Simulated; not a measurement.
# Timings for Ga3H9: PBE, PBE0 and more

Ga3H9 has 12 atoms, and is taken here as neutral and with spin multiplicity 3, which need not be its ground state. A run at the PBE0-D4/def2-TZVP level (198 basis functions) took 29 s, on 2 threads of an Arm Neoverse V2. Every run below took under five minutes.

Neighbour distances: Ga–H 1.57 to 1.73 Å. Single points, run with an electronic-structure code. Settings: def2-TZVP (198 functions); unrestricted; no search from other starts. Each one ran with 2 threads of an Arm Neoverse V2.

| Method | Energy (hartree) | Wall time | Notes |
| --- | --- | --- | --- |
| PBE-D4 | −5778.82798 | 23 s | started from an earlier run |
| r²SCAN-D4 | −5779.67890 | 59 s | started from an earlier run |
| PBE0-D4 | −5778.93183 | 29 s |  |

No ratio to PBE-D4 is drawn for r²SCAN-D4 or PBE0-D4, because of different settings or a start from an earlier run.

The PBE0-D4 run was launched with `dft run in.yaml --threads 2 --pin off --events-out ev --progress --plain --max-ram 4352MiB`.

Each time is the wall time of a single run on a shared host, where other jobs can slow it. The program was a development build of December 2026, and later builds may differ in speed. The results hold for the settings shown, and need not be converged.
